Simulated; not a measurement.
# CH4AlCl2F: results and run times by method

CH4AlCl2F has 9 atoms, and is taken here as neutral and with spin multiplicity 1. A run at the CCSD(T)/def2-TZVPP level (244 basis functions) needed 2.2 min, on 4 threads of an Arm Neoverse V1.

Neighbour distances include: Al–Cl 2.10 Å, Al–F 2.09 Å, Al–C 1.94 Å, F–H 0.93 Å. Single points, computed with an electronic-structure code. Each run used 4 threads of an Arm Neoverse V1.

| Method | Basis | Energy (hartree) | Correlation energy (hartree) | HOMO–LUMO gap (eV) | Wall time | Notes |
| --- | --- | --- | --- | --- | --- | --- |
| BLYP-D4 | def2-TZVPP (244 functions) | −1303.42676 | – | – | 2.3 s |  |
| PBE-D4 | def2-TZVPP (244 functions) | −1302.78893 | – | – | 1.9 s |  |
| B97M-V | def2-TZVPP (244 functions) | −1303.12374 | – | – | 8.5 s |  |
| r²SCAN-D4 | def2-TZVPP (244 functions) | −1303.30510 | – | – | 4.0 s |  |
| HF | STO-3G (41 functions) | −1286.15648 | – | – | 0.15 s |  |
| B3LYP-D4 | def2-TZVPP (244 functions) | −1303.52057 | – | – | 2.9 s |  |
| PBE0-D4 | def2-TZVPP (244 functions) | −1302.89676 | – | 7.65 | 3.4 s |  |
| ωB97M-V | def2-TZVPP (244 functions) | −1303.34445 | – | – | 9.0 s |  |
| PBE-QIDH | def2-TZVPP (244 functions) | −1302.62566 | – | – | 5.5 s | 17 frozen orbitals |
| MP2 | def2-QZVPP (444 functions) | −1301.84547 | −0.98468 | – | 18 s | 17 frozen orbitals |
| RPA@PBE | def2-TZVPP (244 functions) | −1302.22432 | −1.45773 | – | 5.5 s | 17 frozen orbitals |
| CCSD(T) | def2-TZVPP (244 functions) | −1301.80791 | −0.98633 | – | 2.2 min | 17 frozen orbitals |

With matching settings and hardware, PBE-QIDH/def2-TZVPP took about 2.9 times as long as PBE-D4/def2-TZVPP, RPA@PBE/def2-TZVPP about 2.9 times and CCSD(T)/def2-TZVPP about 70 times. No ratio to PBE-D4/def2-TZVPP is drawn for MP2/def2-QZVPP, since the runs differ in settings.

The CCSD(T)/def2-TZVPP run was launched with `dft run in.yaml --threads 4 --pin off --events-out ev --progress --plain --max-ram 9574MiB`.

Each time is the wall time of a single run on a host shared with other jobs, which makes it rough. The program was a development build of December 2026, and later builds may differ in speed. Unless noted, its times include a search for a lower state from other starts. The results hold for the settings shown, and need not be converged.
